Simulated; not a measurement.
# How long does MP2 take for Si3Te6?

Si3Te6 has 9 atoms, and is taken here as neutral and with spin multiplicity 1. A run at the MP2/def2-SVP level (210 basis functions) finished in 14 s, on 4 threads of an Arm Neoverse V2, building on an earlier run. Every run below took under five minutes.

Neighbour distances: Te–Te 2.97 to 3.20 Å, Si–Te 2.33 to 2.79 Å. Single points, computed with an electronic-structure code. Settings: no search from other starts; core potential. Hardware for each run: 4 threads of an Arm Neoverse V2.
- PBE-D4 (def2-TZVP, 411 functions; started from an earlier run): 15 s; energy −2476.50050 hartree, HOMO–LUMO gap 1.48 eV
- r²SCAN-D4 (def2-TZVP, 411 functions; started from an earlier run): 31 s; energy −2477.47922 hartree, HOMO–LUMO gap 1.66 eV
- HF (def2-TZVP, 411 functions; started from an earlier run): 62 s; energy −2469.01177 hartree, HOMO–LUMO gap 7.22 eV
- PBE0-D4 (def2-TZVP, 411 functions; started from an earlier run): 46 s; energy −2476.65668 hartree, HOMO–LUMO gap 2.83 eV
- B2GP-PLYP (def2-mTZVP, 282 functions; 39 frozen orbitals; also forces): 99 s; energy −2474.28960 hartree
- MP2 (def2-SVP, 210 functions; 39 frozen orbitals; started from an earlier run): 14 s; energy −2469.63623 hartree, correlation energy −0.99571 hartree

No ratio to PBE-D4/def2-TZVP is drawn for the higher levels, because of different settings or a start from an earlier run.

The MP2/def2-SVP run was launched with `dft run in.yaml --threads 4 --pin off --events-out ev --progress --plain --max-ram 6963MiB`.

Each time is the wall time of a single run on a shared host, where other jobs can slow it. The program was a development build of December 2026, and later builds may differ in speed. Results belong to these settings; their convergence is not shown here.
